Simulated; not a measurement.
# Timings for Hf3Zr3C6: PBE and r²SCAN

The system is a slab of composition Hf3Zr3C6. A run at the r²SCAN level (12 atoms, 6×6×1 k mesh) finished in 20 s, on 32 threads of an Arm Neoverse N1. Every run below took under ten minutes.

Cell: 12 atoms, edges of 3.306, 3.306 and 26.670 Å, angles of 90°. Single points with forces, run with an electronic-structure code. Settings: a 6×6×1 k mesh; no spin polarisation.
- PBE (plane waves to 1116 eV with norm-conserving potentials): 8.5 min on 1 thread of an Arm Neoverse N1; no gap, largest force 1.390 eV/Å
- r²SCAN (plane waves to 1225 eV with norm-conserving potentials): 20 s on 32 threads of an Arm Neoverse N1; no gap, largest force 1.375 eV/Å

No cost ratio is given, since the runs differ in hardware and settings. The forces show that the atoms are well away from equilibrium.

The r²SCAN run was launched with `dft run input.yaml --threads 32 --pin off --max-ram 65536MiB --backend cpu --events-out ev --progress --plain --runs-dir out`.

Times are wall-clock times, each measured once on a host that no other job shared. The program was a development build of December 2026, and later builds may differ in speed. Results belong to these settings; their convergence is not shown here.
